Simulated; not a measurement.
Timings for C6H7NS: r²SCAN, CCSD(T) and more

C6H7NS (SMILES C=Cc1csc(C)n1) has 15 atoms, and is taken here as neutral and with spin multiplicity 1. A run at the CCSD(T)/def2-SVP level (151 basis functions) took 42 s, on 2 threads of an Intel Xeon Platinum 8375C (Ice Lake).

Neighbour distances: C–S 1.72 to 1.76 Å, C–N 1.30 to 1.38 Å, C–C 1.34 to 1.49 Å, C–H 1.09 to 1.10 Å. Single points, run with an electronic-structure code. Each run used 2 threads of an Intel Xeon Platinum 8375C (Ice Lake).

Method   Basis                       Energy (hartree)  Correlation energy (hartree)  Wall time  Notes
MP2      def2-TZVPP (357 functions)  −684.69184        −1.33932                      17 s       12 frozen orbitals
CCSD(T)  def2-SVP (151 functions)    −684.09031        −1.19556                      42 s       12 frozen orbitals

No ratio is drawn from the two times, since the runs differ in settings.

Another geometry was used too. Neighbour distances: C–S 1.72 to 1.77 Å, C–N 1.28 to 1.37 Å, C–C 1.33 to 1.48 Å, C–H 1.07 to 1.09 Å. Single point, computed with an electronic-structure code. Settings: def2-SVP (151 functions); no search from other starts. r²SCAN-D4 took 2.6 s on 2 threads of an Intel Xeon Platinum 8375C (Ice Lake). Result: energy −685.24854 hartree, HOMO–LUMO gap 4.00 eV.

The CCSD(T)/def2-SVP run was launched with:
    dft run input.yaml --threads 2 --pin off --max-ram 5220MiB --events-out events.jsonl --progress --plain --runs-dir runs

Each time is the wall time of a single run on a shared host, where other jobs can slow it. The times of the program are those of a development build of December 2026. Unless noted, its times include a search for a lower state from other starts. The results hold for the settings shown, and need not be converged.
